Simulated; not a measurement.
# Timings for BH4SeO2F: PBE, CCSD(T) and more

BH4SeO2F has 9 atoms, and is taken here as neutral and with spin multiplicity 1. A run at the CCSD(T)/def2-TZVPP level (228 basis functions) finished in 73 s, on 8 threads of a virtual AMD Turin. Every run below took under five minutes.

Neighbour distances: B–F 1.33 Å, B–O 1.35 to 1.36 Å, Se–H 1.47 Å, O–H 0.96 Å. No bond of normal length joins BH2O2F and H2Se, which come within 2.80 Å. The geometry need not be a minimum. Single points, run with an electronic-structure code. Each one ran with 8 threads of a virtual AMD Turin.

| Method | Basis | Energy (hartree) | Correlation energy (hartree) | HOMO–LUMO gap (eV) | Wall time | Notes |
| --- | --- | --- | --- | --- | --- | --- |
| BLYP-D4 | def2-TZVPP (228 functions) | −2679.39832 | – | – | 1.5 s |  |
| PBE-D4 | def2-TZVPP (228 functions) | −2678.74105 | – | – | 1.6 s |  |
| B97M-V | def2-TZVPP (228 functions) | −2678.88839 | – | – | 3.9 s |  |
| r²SCAN-D4 | def2-TZVPP (228 functions) | −2679.25651 | – | – | 2.1 s |  |
| HF | STO-3G (42 functions) | −2646.10520 | – | – | 0.36 s |  |
| B3LYP-D4 | def2-TZVPP (228 functions) | −2679.45098 | – | – | 2.1 s |  |
| PBE0-D4 | def2-TZVPP (228 functions) | −2678.82465 | – | 7.30 | 2.1 s |  |
| ωB97M-V | def2-TZVPP (228 functions) | −2679.17996 | – | – | 3.5 s |  |
| PBE-QIDH | def2-TZVPP (228 functions) | −2678.47222 | – | – | 3.5 s | 13 frozen orbitals |
| MP2 | def2-QZVPP (437 functions) | −2677.87466 | −1.48514 | – | 12 s | 13 frozen orbitals |
| RPA@PBE | def2-TZVPP (228 functions) | −2677.96477 | −1.69852 | – | 3.3 s | 13 frozen orbitals |
| CCSD(T) | def2-TZVPP (228 functions) | −2677.49720 | −1.16808 | – | 73 s | 13 frozen orbitals |

With matching settings and hardware, PBE-QIDH/def2-TZVPP took about 2.2 times as long as PBE-D4/def2-TZVPP, RPA@PBE/def2-TZVPP about 2.1 times and CCSD(T)/def2-TZVPP about 47 times. No ratio to PBE-D4/def2-TZVPP is drawn for MP2/def2-QZVPP, since the runs differ in settings.

The CCSD(T)/def2-TZVPP run was launched with `dft run in.yaml --threads 8 --pin off --events-out ev --progress --plain --max-ram 19148MiB`.

Each time is the wall time of a single run on a shared host, where other jobs can slow it. The program was a development build of December 2026, and later builds may differ in speed. Unless noted, its times include a search for a lower state from other starts. The results hold for the settings shown, and need not be converged.
